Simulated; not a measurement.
# What HF and r²SCAN cost for CH8B2Sn

CH8B2Sn (SMILES [BH2][SnH+][BH2-]C) has 12 atoms, and is taken here as neutral and with spin multiplicity 1. A run at the r²SCAN-D4/def2-SVP level (108 basis functions) finished in 2.3 s, on 2 threads of an Arm Neoverse V1.

Neighbour distances include: B–Sn 2.34 to 2.65 Å, B–C 1.59 Å, Sn–H 1.82 Å, C–H 1.09 Å. Single points, computed with an electronic-structure code. Each run used 2 threads of an Arm Neoverse V1.
- r²SCAN-D4 (def2-SVP, 108 functions; no search from other starts; core potential): 2.3 s; energy −306.75596 hartree
- HF (STO-3G, 50 functions): 0.42 s; energy −6054.00768 hartree

No cost ratio is given, since the runs differ in settings.

The r²SCAN-D4/def2-SVP run was launched with `dft run input.yaml --threads 2 --pin off --max-ram 4350MiB --events-out events.jsonl --progress --plain --runs-dir runs`.

Times are wall-clock times, each measured once on a shared host, where other jobs can slow it. The times of the program are those of a development build of December 2026. Unless noted, its times include a search for a lower state from other starts. The results hold for the settings shown, and need not be converged.
